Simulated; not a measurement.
# How long does CCSD(T) take for Al3H3O6?

Al3H3O6 has 12 atoms, and is taken here as neutral and with spin multiplicity 1. A run at the CCSD(T)/def2-SVP level (153 basis functions) took 14 s, on 4 threads of an AMD EPYC 9R45 (Zen 5), building on an earlier run.

Neighbour distances: Al–O 1.69 to 1.88 Å, O–O 1.59 Å, Al–H 1.56 Å, O–H 0.96 Å. Single points, computed with an electronic-structure code. Settings: no search from other starts; started from an earlier run. Hardware for each run: 4 threads of an AMD EPYC 9R45 (Zen 5).

| Method | Basis | Energy (hartree) | Correlation energy (hartree) | HOMO–LUMO gap (eV) | Dipole (D) | Wall time | Notes |
| --- | --- | --- | --- | --- | --- | --- | --- |
| PBE-D4 | def2-TZVP (315 functions) | −1180.19716 | – | 3.28 | – | 1.7 s |  |
| r²SCAN-D4 | def2-TZVP (315 functions) | −1180.78783 | – | 3.96 | 1.18 | 3.6 s | also forces |
| HF | def2-TZVP (315 functions) | −1177.30257 | – | 14.77 | – | 2.4 s |  |
| B3LYP-D4 | def2-TZVP (315 functions) | −1181.14964 | – | 5.87 | – | 3.1 s |  |
| PBE0-D4 | def2-TZVP (315 functions) | −1180.24605 | – | 6.53 | – | 4.0 s |  |
| ωB97M-V | def2-TZVP (315 functions) | −1180.91741 | – | 11.30 | – | 7.5 s |  |
| MP2 | def2-TZVP (315 functions) | −1178.93455 | −1.63198 | – | – | 4.5 s | 21 frozen orbitals |
| RPA@PBE | def2-TZVP (315 functions) | −1179.65541 | −2.47100 | – | – | 4.7 s | 21 frozen orbitals |
| CCSD(T) | def2-SVP (153 functions) | −1177.81040 | −1.34601 | – | – | 14 s | 21 frozen orbitals |

No ratio to PBE-D4/def2-TZVP is drawn for the higher levels, because of different settings or a start from an earlier run.

The CCSD(T)/def2-SVP run was launched with `dft run in.yaml --threads 4 --pin off --events-out ev --progress --plain --max-ram 4787MiB`.

Times are wall-clock times, each measured once on a shared host, where other jobs can slow it. The times of the program are those of a development build of December 2026. Results belong to these settings; their convergence is not shown here.
